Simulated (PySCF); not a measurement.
C5H11O: results and run times by method

C5H11O (SMILES CCC(C)C[O-]) has 17 atoms, and is taken here with a charge of −1 and with spin multiplicity 1. An NMR calculation at the PBE0/pcSseg-1 level (157 basis functions) finished in 16 s in PySCF, on 1 thread of an Arm Neoverse V1.

Neighbour distances: C–O 1.32 Å, C–C 1.52 to 1.57 Å, C–H 1.10 to 1.15 Å. NMR calculation, run with PySCF 2.14.0 (with in-house routines). Settings: pcSseg-1 (157 functions); density fitting. PBE0 took 16 s on 1 thread of an Arm Neoverse V1. Result: mean C shielding 140.5 ppm, mean H shielding 29.39 ppm, HOMO–LUMO gap 4.84 eV.

The geometry is the same as above. Single point, run with PySCF 2.14.0 (with in-house routines). Settings: ma-def2-TZVP (276 functions); density fitting; continuum solvent, dichloromethane. ωB97X-D3(BJ) took 23 s on 1 thread of an Arm Neoverse V1. Result: energy −272.69373 hartree, HOMO–LUMO gap 8.42 eV.

Each time is the wall time of a single run on a shared host, where other jobs can slow it. Results belong to these settings; their convergence is not shown here.
